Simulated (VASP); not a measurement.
# Timings for AgHg2Tl: PBE, PBE0 and more

The system is a crystal of composition AgHg2Tl. A run at the PBE0 level (4 atoms, 3×3×3 k mesh) finished in 18 min in VASP, with 1 MPI rank on an Intel Xeon.

Cell: 4 atoms, space group I-4m2, edges of 3.784, 3.784 and 7.819 Å, angles of 76°, 76° and 90°, 26.30 Å³ per atom. Single points with forces and stress, run with VASP 6.6.1. Settings: no spin polarisation.
- PBE (plane waves to 500 eV with PAW (Ag, Hg, Tl_d); 5×5×5 mesh): 35 s with 1 MPI rank on an AMD EPYC (Zen 5); no gap, pressure 6.9 GPa, largest force 1.603 eV/Å
- revPBE (plane waves to 520 eV with PAW (Ag, Hg, Tl_d); 5×5×5 mesh; also fields on a grid): 2.4 min with 1 MPI rank on an AMD EPYC 7R13 (Zen 3); no gap, pressure 8.7 GPa, largest force 1.670 eV/Å
- PBE0 (plane waves to 400 eV with PAW (Ag, Hg, Tl_d); 3×3×3 mesh): 18 min with 1 MPI rank on an Intel Xeon; no gap, pressure 5.5 GPa, largest force 1.961 eV/Å

No ratio to PBE is drawn for PBE0, since the runs differ in hardware and settings. The forces show that the atoms are well away from equilibrium. The time of PBE0 includes a first step with PBE, which took 11 s. A busy host probably lengthened the run of revPBE.

Each step of the PBE0 run was launched with `mpirun -np 1 vasp_std > vasp.out`.

Times are wall-clock times, each measured once on a shared host, where other jobs can slow it. The 3×3×3 mesh is coarse, and a denser one would cost more. The results hold for the settings shown, and need not be converged.
